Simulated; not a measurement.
What PBE and CCSDT(Q) cost for BGePH

BGePH has 4 atoms, and is taken here with a charge of +1 and with spin multiplicity 3, which need not be its ground state. A run at the CCSDT(Q)/cc-pVTZ level (121 basis functions) took 95 s, on one NVIDIA H100 GPU and 2 threads of an AMD EPYC 7R13 (Zen 3). Every run below took under five minutes.

Neighbour distances: Ge–P 2.04 Å, B–Ge 1.91 Å, B–H 1.18 Å. Single points, computed with an electronic-structure code. Settings: cc-pVTZ (121 functions); unrestricted.

Method    Energy (hartree)  Correlation energy (hartree)  Wall time  Hardware                                            Notes
PBE       −2442.90474       –                             13 s       1 × NVIDIA H100 + 2 threads, AMD EPYC 7R13 (Zen 3)
r²SCAN    −2443.36451       –                             10 s       1 × NVIDIA H100 + 2 threads, AMD EPYC 7R13 (Zen 3)
HF        −2441.03772       –                             29 s       1 thread, AMD EPYC 7R13 (Zen 3)
B3LYP     −2443.48191       –                             7.5 s      1 × NVIDIA H100 + 2 threads, AMD EPYC 7R13 (Zen 3)
PBE0      −2442.98500       –                             7.5 s      1 × NVIDIA H100 + 2 threads, AMD EPYC 7R13 (Zen 3)
ωB97M-V   −2443.25887       –                             13 s       1 × NVIDIA H100 + 2 threads, AMD EPYC 7R13 (Zen 3)
B2PLYP    −2442.85036       –                             9.5 s      1 × NVIDIA H100 + 2 threads, AMD EPYC 7R13 (Zen 3)  20 frozen orbitals
RPA@PBE   −2441.50588       −0.52699                      8.0 s      1 × NVIDIA H100 + 2 threads, AMD EPYC 7R13 (Zen 3)  20 frozen orbitals
CCSD(T)   −2441.34655       −0.30880                      69 s       1 × NVIDIA H100 + 2 threads, AMD EPYC 7R13 (Zen 3)  20 frozen orbitals
CCSDT(Q)  −2441.35513       −0.31738                      95 s       1 × NVIDIA H100 + 2 threads, AMD EPYC 7R13 (Zen 3)  20 frozen orbitals

No ratio to PBE is drawn for the higher levels, because of searches for a lower state. ⟨S²⟩ of the unrestricted determinant reaches 2.56, against 2.00 for a pure spin state. CCSDT(Q) lies 8.58 millihartree below CCSD(T). The T1 diagnostic reaches 0.087, so coupled cluster is less dependable here than usual.

The CCSDT(Q) run was launched with:
    dft run in.yaml --threads 2 --pin off --events-out ev --progress --plain --max-ram 24576MiB --backend cuda --devices 0, --max-vram 18GiB

Times are wall-clock times, each measured once on a host shared with other jobs, which makes it rough. Other jobs may have used the GPU too. The times of the program are those of a development build of December 2026. Unless noted, its times include a search for a lower state from other starts. Results belong to these settings; their convergence is not shown here.
